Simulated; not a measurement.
# How long does RPA@PBE take for VO2?

VO2 has 3 atoms, and is taken here as neutral and with spin multiplicity 2. A run at the RPA@PBE/def2-TZVP level (107 basis functions) finished in 3.5 s, on 2 threads of an Arm Neoverse V2, building on an earlier run. Every run below took under a minute.

Neighbour distances: V–O 1.80 Å, O–O 1.43 Å. Single points, run with an electronic-structure code. Settings: unrestricted; no search from other starts; started from an earlier run. Hardware for each run: 2 threads of an Arm Neoverse V2.

| Method | Basis | Energy (hartree) | Correlation energy (hartree) | Wall time | Notes |
| --- | --- | --- | --- | --- | --- |
| LDA | def2-TZVP (107 functions) | −1091.20402 | – | 2.1 s |  |
| BLYP-D4 | def2-TZVP (107 functions) | −1094.43983 | – | 4.5 s |  |
| r²SCAN-D4 | def2-TZVP (107 functions) | −1094.29547 | – | 15 s |  |
| HF | def2-TZVP (107 functions) | −1092.53125 | – | 1.9 s |  |
| B3LYP-D4 | 6-31G (45 functions) | −1094.19963 | – | 1.9 s |  |
| LC-ωPBE | def2-TZVP (107 functions) | −1094.09413 | – | 11 s |  |
| ωB97M-V | def2-TZVP (107 functions) | −1094.27223 | – | 25 s |  |
| B2PLYP | def2-TZVP (107 functions) | −1094.10128 | – | 4.8 s | 7 frozen orbitals |
| MP2 | def2-TZVP (107 functions) | −1093.34138 | −0.81012 | 1.4 s | 7 frozen orbitals |
| RPA@PBE | def2-TZVP (107 functions) | −1093.72932 | −1.34363 | 3.5 s | 7 frozen orbitals |

No ratio to LDA/def2-TZVP is drawn for the higher levels, because of different settings or a start from an earlier run. ⟨S²⟩ of the unrestricted determinant reaches 1.87, against 0.75 for a pure spin state.

The RPA@PBE/def2-TZVP run was launched with `dft run in.yaml --threads 2 --pin off --events-out ev --progress --plain --max-ram 4352MiB`.

Each time is the wall time of a single run on a host shared with other jobs, which makes it rough. The times of the program are those of a development build of December 2026. The results hold for the settings shown, and need not be converged.
